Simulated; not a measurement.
# CH2FOTe: results and run times by method

CH2FOTe (SMILES F[CH+]O[TeH]) has 6 atoms, and is taken here with a charge of +1 and with spin multiplicity 1. A run at the CCSD(T)/def2-TZVP level (155 basis functions) took 2.9 min, on 1 thread of an Intel Xeon at 2.5 GHz (Skylake/Cascade Lake). Every run below took under five minutes.

Neighbour distances include: Te–O 2.09 Å, C–F 1.30 Å, C–O 1.21 Å, Te–H 1.63 Å. Single points, run with an electronic-structure code. Each run used 1 thread of an Intel Xeon at 2.5 GHz (Skylake/Cascade Lake).

| Method | Basis | Energy (hartree) | Wall time | Notes |
| --- | --- | --- | --- | --- |
| r²SCAN-D4 | def2-SVP (78 functions) | −481.89698 | 4.2 s | no search from other starts; core potential |
| HF | STO-3G (44 functions) | −6757.33629 | 2.1 s |  |

No ratio is drawn from the two times, since the runs differ in settings. A busy host probably lengthened the run of HF/STO-3G.

Another geometry was used too. Neighbour distances include: Te–O 2.16 Å, C–F 1.28 Å, C–O 1.22 Å, Te–H 1.67 Å. Single point, run with an electronic-structure code. Settings: def2-TZVP (155 functions); core potential. CCSD(T) (7 frozen orbitals) took 2.9 min on 1 thread of an Intel Xeon at 2.5 GHz (Skylake/Cascade Lake). Result: energy −481.21946 hartree, correlation energy −1.09152 hartree.

The CCSD(T)/def2-TZVP run was launched with `dft run input.yaml --threads 1 --pin off --max-ram 2610MiB --events-out events.jsonl --progress --plain --runs-dir runs`.

Each time is the wall time of a single run on a host shared with other jobs, which makes it rough. The times of the program are those of a development build of December 2026. Unless noted, its times include a search for a lower state from other starts. The results hold for the settings shown, and need not be converged.
